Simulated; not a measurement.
What HF and r²SCAN cost for CH2BrInSi

CH2BrInSi (SMILES [Br][In]1[CH2][Si]1) has 6 atoms, and is taken here as neutral and with spin multiplicity 3, which need not be its ground state. A run at the r²SCAN-D4/def2-SVP level (100 basis functions) took 12 s, on 1 thread of an AMD EPYC 7R43 (Zen 3). Every run below took under a minute.

Neighbour distances include: In–Br 2.62 Å, In–Si 2.91 Å, In–C 2.62 Å, Si–C 1.89 Å. Single points, run with an electronic-structure code. Settings: unrestricted. Each run used 1 thread of an AMD EPYC 7R43 (Zen 3).

Method     Basis                     Energy (hartree)  Wall time  Notes
r²SCAN-D4  def2-SVP (100 functions)  −3092.62737       12 s       no search from other starts; core potential
HF         STO-3G (61 functions)     −8551.64514       16 s

No ratio is drawn from the two times, since the runs differ in settings.

The r²SCAN-D4/def2-SVP run was launched with:
    dft run input.yaml --threads 1 --pin off --max-ram 2610MiB --events-out events.jsonl --progress --plain --runs-dir runs

Each time is the wall time of a single run on a host shared with other jobs, which makes it rough. The program was a development build of December 2026, and later builds may differ in speed. Unless noted, its times include a search for a lower state from other starts. The results hold for the settings shown, and need not be converged.
